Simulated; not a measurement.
# Timings for Au3Te2: PBE, RPA@PBE and more

Au3Te2 has 5 atoms, and is taken here as neutral and with spin multiplicity 2. A run at the RPA@PBE/def2-TZVP level (220 basis functions) took 19 s, on 4 threads of an Intel Xeon Platinum 8259CL (Cascade Lake), building on an earlier run. Every run below took under a minute.

Neighbour distances: Au–Au 2.75 to 2.91 Å, Au–Te 2.63 to 2.78 Å, Te–Te 2.76 Å. Single points, run with an electronic-structure code. Settings: def2-TZVP (220 functions); unrestricted; no search from other starts; core potential; started from an earlier run. Each run used 4 threads of an Intel Xeon Platinum 8259CL (Cascade Lake).

| Method | Energy (hartree) | Correlation energy (hartree) | Dipole (D) | Wall time | Notes |
| --- | --- | --- | --- | --- | --- |
| LDA | −942.07109 | – | – | 3.9 s |  |
| PBE-D4 | −943.52874 | – | 1.36 | 8.5 s | also forces |
| r²SCAN-D4 | −943.78067 | – | – | 14 s |  |
| CAM-B3LYP-D4 | −943.22460 | – | – | 24 s |  |
| PBE0-D4 | −943.40420 | – | – | 16 s |  |
| B2PLYP | −942.44091 | – | – | 20 s | 8 frozen orbitals |
| MP2 | −940.69443 | −2.21372 | – | 18 s | 8 frozen orbitals |
| RPA@PBE | −941.15201 | −2.79979 | – | 19 s | 8 frozen orbitals |

No ratio to PBE-D4 is drawn for the higher levels, since the runs differ in settings.

The RPA@PBE run was launched with `dft run in.yaml --threads 4 --pin off --events-out ev --progress --plain --max-ram 4787MiB`.

Times are wall-clock times, each measured once on a host shared with other jobs, which makes it rough. The times of the program are those of a development build of December 2026. The results hold for the settings shown, and need not be converged.
